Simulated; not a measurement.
# How long does BHLYP take for C2H10BNSi?

C2H10BNSi has 15 atoms, and is taken here with a charge of +1 and with spin multiplicity 2. A run at the BHLYP/def2-SVP level (124 basis functions) took 3.7 s, on 4 threads of an AMD EPYC 7B13 (Zen 3).

Neighbour distances include: Si–N 1.75 Å, C–N 1.46 Å, B–N 1.41 Å, B–C 1.57 Å. Single points, run with an electronic-structure code. Hardware for each run: 4 threads of an AMD EPYC 7B13 (Zen 3).
- BLYP (6-31G*, 94 functions; unrestricted): 4.4 s; energy −450.90663 hartree
- BHLYP (def2-SVP, 124 functions; restricted open-shell; density fitting; also forces): 3.7 s; energy −450.71019 hartree

No ratio is drawn from the two times, since the runs differ in settings.

The BHLYP/def2-SVP run was launched with `dft run in.yaml --threads 4 --pin off --events-out ev --progress --plain --max-ram 10444MiB`.

Times are wall-clock times, each measured once on a host shared with other jobs, which makes it rough. The program was a development build of December 2026, and later builds may differ in speed. Unless noted, its times include a search for a lower state from other starts. The results hold for the settings shown, and need not be converged.
